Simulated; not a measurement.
# CuBHSO2F: results and run times by method

CuBHSO2F has 7 atoms, and is taken here as neutral and with spin multiplicity 1. A run at the r²SCAN-D4/def2-SVP level (110 basis functions) finished in 2.8 s, on 2 threads of an Arm Neoverse V2. Every run below took under ten seconds.

Neighbour distances include: Cu–S 2.96 Å, Cu–O 1.87 to 1.99 Å, Cu–B 2.65 Å, S–O 1.55 Å. Single points, run with an electronic-structure code. Each one ran with 2 threads of an Arm Neoverse V2.

| Method | Basis | Energy (hartree) | Wall time | Notes |
| --- | --- | --- | --- | --- |
| r²SCAN-D4 | def2-SVP (110 functions) | −2313.80846 | 2.8 s | no search from other starts |
| HF | STO-3G (48 functions) | −2284.27455 | 1.8 s |  |

No ratio is drawn from the two times, since the runs differ in settings.

The r²SCAN-D4/def2-SVP run was launched with `dft run input.yaml --threads 2 --pin off --max-ram 4350MiB --events-out events.jsonl --progress --plain --runs-dir runs`.

Each time is the wall time of a single run on a shared host, where other jobs can slow it. The times of the program are those of a development build of December 2026. Unless noted, its times include a search for a lower state from other starts. Results belong to these settings; their convergence is not shown here.
